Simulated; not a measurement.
How long does r²SCAN take for C4H8Se?

C4H8Se (SMILES CC(C)C=[Se]) has 13 atoms, and is taken here as neutral and with spin multiplicity 1. A run at the r²SCAN-D4/def2-SVP level (128 basis functions) needed 2.7 s, on 2 threads of an Intel Xeon at 2.7 GHz.

Neighbour distances: C–Se 1.75 Å, C–C 1.49 to 1.53 Å, C–H 1.09 to 1.10 Å. Single points, computed with an electronic-structure code. Hardware for each run: 2 threads of an Intel Xeon at 2.7 GHz.

Method     Basis                     Energy (hartree)  Wall time  Notes
r²SCAN-D4  def2-SVP (128 functions)  −2558.25530       2.7 s      no search from other starts
HF         STO-3G (46 functions)     −2527.79774       0.59 s

No cost ratio is given, since the runs differ in settings.

The r²SCAN-D4/def2-SVP run was launched with:
    dft run input.yaml --threads 2 --pin off --max-ram 4350MiB --events-out events.jsonl --progress --plain --runs-dir runs

Each time is the wall time of a single run on a host shared with other jobs, which makes it rough. The times of the program are those of a development build of December 2026. Unless noted, its times include a search for a lower state from other starts. The results hold for the settings shown, and need not be converged.
